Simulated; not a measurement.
AlAsH3: results and run times by method

AlAsH3 has 5 atoms, and is taken here with a charge of +1 and with spin multiplicity 3, which need not be its ground state. A run at the CCSDT(Q)/cc-pVTZ level (119 basis functions) finished in 16 s, on one NVIDIA H100 GPU and 2 threads of an AMD EPYC 7R13 (Zen 3). Every run below took under a minute.

Neighbour distances: Al–As 2.44 Å, As–H 1.53 Å, Al–H 1.59 Å. Single points, run with an electronic-structure code.

Method    Basis                    Energy (hartree)  Correlation energy (hartree)  Wall time  Hardware                                            Notes
PBE       cc-pVTZ (119 functions)  −2479.30415       –                             4.8 s      1 × NVIDIA H100 + 2 threads, AMD EPYC 7R13 (Zen 3)  unrestricted
r²SCAN    cc-pVTZ (119 functions)  −2479.74666       –                             4.1 s      1 × NVIDIA H100 + 2 threads, AMD EPYC 7R13 (Zen 3)  unrestricted
HF        cc-pVTZ (119 functions)  −2477.60044       –                             5.5 s      1 thread, AMD EPYC 7R13 (Zen 3)                     unrestricted
B3LYP     cc-pVTZ (119 functions)  −2479.85290       –                             3.9 s      1 × NVIDIA H100 + 2 threads, AMD EPYC 7R13 (Zen 3)  unrestricted
PBE0      cc-pVTZ (119 functions)  −2479.39541       –                             3.9 s      1 × NVIDIA H100 + 2 threads, AMD EPYC 7R13 (Zen 3)  unrestricted
ωB97M-V   cc-pVTZ (119 functions)  −2479.63238       –                             6.0 s      1 × NVIDIA H100 + 2 threads, AMD EPYC 7R13 (Zen 3)  unrestricted
B2PLYP    cc-pVTZ (119 functions)  −2479.25194       –                             4.5 s      1 × NVIDIA H100 + 2 threads, AMD EPYC 7R13 (Zen 3)  19 frozen orbitals; unrestricted
MP2       6-31G* (60 functions)    −2477.34857       −0.11683                      12 s       1 thread, Intel Xeon at 2.5 GHz                     19 frozen orbitals; restricted open-shell; also forces
RPA@PBE   cc-pVTZ (119 functions)  −2477.93990       −0.37942                      9.0 s      1 × NVIDIA H100 + 2 threads, AMD EPYC 7R13 (Zen 3)  19 frozen orbitals; unrestricted
CCSD(T)   cc-pVTZ (119 functions)  −2477.81008       −0.20961                      9.0 s      1 × NVIDIA H100 + 2 threads, AMD EPYC 7R13 (Zen 3)  19 frozen orbitals; unrestricted
CCSDT(Q)  cc-pVTZ (119 functions)  −2477.81159       −0.21112                      16 s       1 × NVIDIA H100 + 2 threads, AMD EPYC 7R13 (Zen 3)  19 frozen orbitals; unrestricted

No ratio to PBE/cc-pVTZ is drawn for the higher levels, because of different hardware or settings or searches for a lower state. CCSDT(Q)/cc-pVTZ lies 1.51 millihartree below CCSD(T)/cc-pVTZ.

The CCSDT(Q)/cc-pVTZ run was launched with:
    dft run in.yaml --threads 2 --pin off --events-out ev --progress --plain --max-ram 24576MiB --backend cuda --devices 0, --max-vram 18GiB

Each time is the wall time of a single run on a host shared with other jobs, which makes it rough. Other jobs may have used the GPU too. The times of the program are those of a development build of December 2026. Unless noted, its times include a search for a lower state from other starts. Results belong to these settings; their convergence is not shown here.
